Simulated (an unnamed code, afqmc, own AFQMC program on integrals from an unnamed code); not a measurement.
CHfO: results and run times by method

CHfO has 3 atoms, and is taken here as neutral and with spin multiplicity 1. A run at the CCSD(T)/def2-QZVPP level (195 basis functions) needed 47 s in the unnamed code, on 1 thread of an Intel Xeon 6975P-C (Granite Rapids).

Neighbour distances: Hf–C 2.09 Å, C–O 1.16 Å. Single points, computed with the unnamed code. Settings: core potential.

Method    Basis                       Energy (hartree)  Correlation energy (hartree)  Wall time  Hardware                                            Notes
PBE       def2-SVP (60 functions)     −161.02657        –                             34 s       1 thread, Arm Neoverse V2                           unrestricted
revPBE    def2-SVP (60 functions)     −161.15327        –                             39 s       1 thread, Arm Neoverse V2                           unrestricted
r²SCAN    def2-SVP (60 functions)     −161.08044        –                             93 s       1 thread, Arm Neoverse V2                           unrestricted
HF        def2-SVP (60 functions)     −159.99468        –                             7.5 s      1 thread, Arm Neoverse V2                           unrestricted
B3LYP     def2-SVP (60 functions)     −161.14093        –                             38 s       1 thread, Arm Neoverse V2                           unrestricted
PBE0      def2-SVP (60 functions)     −160.98086        –                             38 s       1 thread, Arm Neoverse V2                           unrestricted
ωB97M-V   def2-SVP (60 functions)     −161.00682        –                             92 s       1 thread, Arm Neoverse V2                           unrestricted
B2PLYP    def2-SVP (60 functions)     −160.84350        –                             34 s       1 thread, Arm Neoverse V2                           6 frozen orbitals; unrestricted
RPA@PBE   def2-SVP (60 functions)     −160.53568        −0.57354                      41 s       1 thread, Arm Neoverse V2                           6 frozen orbitals; unrestricted
CCSD(T)   def2-SVP (60 functions)     −160.36974        −0.40400                      3.9 s      1 thread, Arm Neoverse V2                           6 frozen orbitals
CCSD(T)   def2-TZVPP (118 functions)  −160.61234        −0.49434                      25 s       1 × NVIDIA H100 + 2 threads, AMD EPYC 7R13 (Zen 3)  6 frozen orbitals; also forces
CCSD(T)   def2-QZVPP (195 functions)  −160.64657        −0.52286                      47 s       1 thread, Intel Xeon 6975P-C (Granite Rapids)       6 frozen orbitals
CCSDT(Q)  def2-SVP (60 functions)     −160.37537        −0.40963                      63 s       1 thread, Arm Neoverse V2                           6 frozen orbitals

On like hardware and at like settings, CCSDT(Q)/def2-SVP took about 16 times as long as CCSD(T)/def2-SVP. ⟨S²⟩ of the unrestricted determinant reaches 1.60, against 0.00 for a pure spin state. CCSDT(Q)/def2-SVP lies 5.63 millihartree below CCSD(T)/def2-SVP.

The geometry is the same as above. Single point, computed with afqmc (an in-house AFQMC program). Settings: def2-SVP (60 functions); 14 correlated electrons; integrals made beforehand. AFQMC/HF (phaseless, with the HF trial state; statistical error 1.02 millihartree) result: energy −160.37163 hartree.

The CCSD(T)/def2-QZVPP run was launched with:
    dft run in.yaml --threads 1 --pin off --events-out ev --progress --plain --max-ram 1843MiB

Times are wall-clock times, each measured once on a host shared with other jobs, which makes it rough. Other jobs may have used the GPU too. The times of the unnamed code are those of a development build of December 2026. Unless noted, its times include a search for a lower state from other starts. Results belong to these settings; their convergence is not shown here.
